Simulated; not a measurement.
How long does CCSD(T) take for C4H4BFN2?

C4H4BFN2 (SMILES Bc1cncc(F)n1) has 12 atoms, and is taken here as neutral and with spin multiplicity 1. A run at the CCSD(T)/def2-SVP level (132 basis functions) took 12 s, on 2 threads of an Intel Xeon 6975P-C (Granite Rapids). Every run below took under a minute.

Neighbour distances include: C–F 1.32 Å, C–N 1.30 to 1.36 Å, C–C 1.40 to 1.41 Å, B–C 1.56 Å. Single points, computed with an electronic-structure code. Each run used 2 threads of an Intel Xeon 6975P-C (Granite Rapids).

Method   Basis                       Energy (hartree)  Correlation energy (hartree)  Wall time  Notes
MP2      def2-TZVPP (304 functions)  −388.28408        −1.34608                      8.7 s      8 frozen orbitals
CCSD(T)  def2-SVP (132 functions)    −387.65376        −1.16431                      12 s       8 frozen orbitals

No ratio is drawn from the two times, since the runs differ in settings.

Another geometry was used too. Neighbour distances include: C–F 1.34 Å, C–N 1.31 to 1.35 Å, C–C 1.40 Å, B–C 1.56 Å. Single point, run with an electronic-structure code. Settings: def2-SVP (132 functions); no search from other starts. r²SCAN-D4 took 1.4 s on 2 threads of an Intel Xeon 6975P-C (Granite Rapids). Result: energy −388.48775 hartree, HOMO–LUMO gap 2.83 eV.

The CCSD(T)/def2-SVP run was launched with:
    dft run input.yaml --threads 2 --pin off --max-ram 5220MiB --events-out events.jsonl --progress --plain --runs-dir runs

Each time is the wall time of a single run on a shared host, where other jobs can slow it. The times of the program are those of a development build of December 2026. Unless noted, its times include a search for a lower state from other starts. The results hold for the settings shown, and need not be converged.
